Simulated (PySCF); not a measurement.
C6H12Ge: results and run times by method

C6H12Ge (SMILES [CH2]1C[CH](C2CC2)[GeH2]1) has 19 atoms, and is taken here as neutral and with spin multiplicity 1. An NMR calculation at the PBE0/pcSseg-1 level (203 basis functions) took 59 s in PySCF, on 1 thread of an Arm Neoverse N1.

Neighbour distances: Ge–C 1.97 to 1.99 Å, C–C 1.50 to 1.56 Å, Ge–H 1.54 Å, C–H 1.09 to 1.10 Å. NMR calculations, run with PySCF 2.14.0 (with in-house routines). Settings: pcSseg-1 (203 functions); density fitting. Each one ran with 1 thread of an Arm Neoverse N1.

Method  Mean C shielding (ppm)  Mean H shielding (ppm)  HOMO–LUMO gap (eV)  Wall time  Notes
PBE0    165.7                   29.45                   8.06                59 s       also field gradients
WP04    150.5                   29.88                   7.47                56 s

No ratio is drawn from the two times, since the runs differ in settings.

Times are wall-clock times, each measured once on a host shared with other jobs, which makes it rough. Results belong to these settings; their convergence is not shown here.
